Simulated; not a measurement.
# H3SO2: results and run times by method

H3SO2 has 6 atoms, and is taken here with a charge of +1 and with spin multiplicity 1. A run at the CCSD(T)/def2-TZVPP level (146 basis functions) finished in 15 s, on 2 threads of an Arm Neoverse V2. Every run below took under a minute.

Neighbour distances: S–O 1.57 to 1.81 Å, O–H 0.97 Å. Single points, computed with an electronic-structure code. Settings: def2-TZVPP (146 functions). Each one ran with 2 threads of an Arm Neoverse V2.

| Method | Energy (hartree) | Correlation energy (hartree) | HOMO–LUMO gap (eV) | Wall time | Notes |
| --- | --- | --- | --- | --- | --- |
| PBE-D4 | −549.85839 | – | – | 1.1 s |  |
| r²SCAN-D4 | −550.07464 | – | – | 2.0 s |  |
| B3LYP-D4 | −550.19964 | – | – | 1.4 s |  |
| PBE0-D4 | −549.88076 | – | 5.32 | 1.3 s |  |
| ωB97M-V | −550.11144 | – | – | 4.5 s |  |
| CCSD(T) | −549.44977 | −0.70151 | – | 15 s | 7 frozen orbitals |

At the same numerical settings on the same kind of machine, r²SCAN-D4 took about 2.0 times as long as PBE-D4, ωB97M-V about 4.3 times and CCSD(T) about 14 times.

The CCSD(T) run was launched with `dft run in.yaml --threads 2 --pin off --events-out ev --progress --plain --max-ram 4352MiB`.

Each time is the wall time of a single run on a shared host, where other jobs can slow it. The times of the program are those of a development build of December 2026. Unless noted, its times include a search for a lower state from other starts. The results hold for the settings shown, and need not be converged.
